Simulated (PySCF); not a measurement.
The cost of calculations on C7H9O2

C7H9O2 (SMILES C=CCC([O-])=CC(C)=O) has 18 atoms, and is taken here with a charge of −1 and with spin multiplicity 1. An NMR calculation at the PBE0/IGLO-II level (252 basis functions) took 26 s in PySCF, on 1 thread of an Arm Neoverse V1. Every run below took under a minute.

Neighbour distances: C–O 1.24 Å, C–C 1.32 to 1.55 Å, C–H 1.08 to 1.09 Å. NMR calculations, run with PySCF 2.14.0 (with in-house routines). Settings: density fitting. Each run used 1 thread of an Arm Neoverse V1.

Method   Basis                    Mean C shielding (ppm)  Mean H shielding (ppm)  HOMO–LUMO gap (eV)  Wall time  Notes
LDA      pcSseg-0 (99 functions)  69.0                    28.76                   3.50                7.1 s      continuum solvent, acetonitrile
PBE0     IGLO-II (252 functions)  73.0                    28.53                   5.21                26 s
ωB97X-D  IGLO-II (252 functions)  71.7                    28.67                   8.70                47 s

No ratio to LDA/pcSseg-0 is drawn for PBE0/IGLO-II or ωB97X-D/IGLO-II, since the runs differ in settings.

Each time is the wall time of a single run on a shared host, where other jobs can slow it. Results belong to these settings; their convergence is not shown here.
